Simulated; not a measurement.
# How long does CCSD(T) take for CH7NSSi3?

CH7NSSi3 (SMILES N#C[SiH2][SiH2][SiH2]S) has 13 atoms, and is taken here as neutral and with spin multiplicity 1. A run at the CCSD(T)/def2-SVP level (135 basis functions) needed 45 s, on 2 threads of an AMD EPYC (Zen 3).

Neighbour distances include: Si–S 2.17 Å, Si–Si 2.35 Å, Si–C 1.86 Å, C–N 1.16 Å. Single points, computed with an electronic-structure code. Each run used 2 threads of an AMD EPYC (Zen 3).

| Method | Basis | Energy (hartree) | Correlation energy (hartree) | Wall time | Notes |
| --- | --- | --- | --- | --- | --- |
| MP2 | def2-TZVPP (328 functions) | −1361.71349 | −0.88325 | 34 s | 22 frozen orbitals |
| CCSD(T) | def2-SVP (135 functions) | −1361.08093 | −0.80774 | 45 s | 22 frozen orbitals |

No cost ratio is given, since the runs differ in settings.

Another geometry was used too. Neighbour distances include: Si–S 2.17 Å, Si–Si 2.32 to 2.33 Å, Si–C 1.87 Å, C–N 1.15 Å. Single point, computed with an electronic-structure code. Settings: def2-SVP (135 functions); no search from other starts. r²SCAN-D4 took 6.6 s on 2 threads of an AMD EPYC (Zen 3). Result: energy −1363.11402 hartree, HOMO–LUMO gap 4.61 eV.

The CCSD(T)/def2-SVP run was launched with `dft run input.yaml --threads 2 --pin off --max-ram 5220MiB --events-out events.jsonl --progress --plain --runs-dir runs`.

Each time is the wall time of a single run on a shared host, where other jobs can slow it. The times of the program are those of a development build of December 2026. Unless noted, its times include a search for a lower state from other starts. Results belong to these settings; their convergence is not shown here.
